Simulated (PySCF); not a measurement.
# The cost of calculations on C6H13BO2

C6H13BO2 (SMILES CC(C)=C(C)CB(O)O) has 22 atoms, and is taken here as neutral and with spin multiplicity 1. An NMR calculation at the B3LYP/pcSseg-1 level (218 basis functions) needed 68 s in PySCF, on 1 thread of an Arm Neoverse N1. Every run below took under five minutes.

Neighbour distances include: B–O 1.36 to 1.37 Å, C–C 1.35 to 1.52 Å, B–C 1.58 Å, O–H 0.96 Å. NMR calculations, computed with PySCF 2.14.0 (with in-house routines). Settings: pcSseg-1 (218 functions); density fitting. Each run used 1 thread of an Arm Neoverse N1.
- B3LYP: 68 s; mean C shielding 119.6 ppm, mean H shielding 29.43 ppm, HOMO–LUMO gap 6.34 eV
- PBE0 (also field gradients): 71 s; mean C shielding 125.4 ppm, mean H shielding 29.30 ppm, HOMO–LUMO gap 6.79 eV

No cost ratio is given, since the runs differ in settings.

Each time is the wall time of a single run on a shared host, where other jobs can slow it. Results belong to these settings; their convergence is not shown here.
